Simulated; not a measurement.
# Timings for C3H5BrO: PBEsol and B2PLYP

C3H5BrO has 10 atoms, and is taken here with a charge of +1 and with spin multiplicity 2. A run at the B2PLYP/cc-pVDZ level (108 basis functions) finished in 13 s, on 4 threads of an Arm Neoverse V2. Every run below took under a minute.

Neighbour distances include: C–Br 1.90 Å, C–O 1.40 Å, C–C 1.32 to 1.50 Å, O–H 0.96 Å. Single point with forces, run with an electronic-structure code. Settings: cc-pVDZ (108 functions); unrestricted. B2PLYP (13 frozen orbitals) took 13 s on 4 threads of an Arm Neoverse V2. Result: energy −2765.67289 hartree.

Another geometry was used too. Neighbour distances include: C–Br 1.97 Å, C–O 1.42 Å, C–C 1.14 to 1.64 Å, O–H 1.11 Å. The geometry need not be a minimum. Single point with forces, computed with an electronic-structure code. Settings: def2-TZVP (202 functions); unrestricted. PBEsol-D4 took 24 s on 4 threads of an Arm Neoverse V2. Result: energy −2763.25065 hartree.

The B2PLYP/cc-pVDZ run was launched with `dft run in.yaml --threads 4 --pin off --events-out ev --progress --plain --max-ram 10444MiB`.

Times are wall-clock times, each measured once on a host shared with other jobs, which makes it rough. The program was a development build of December 2026, and later builds may differ in speed. Unless noted, its times include a search for a lower state from other starts. The results hold for the settings shown, and need not be converged.
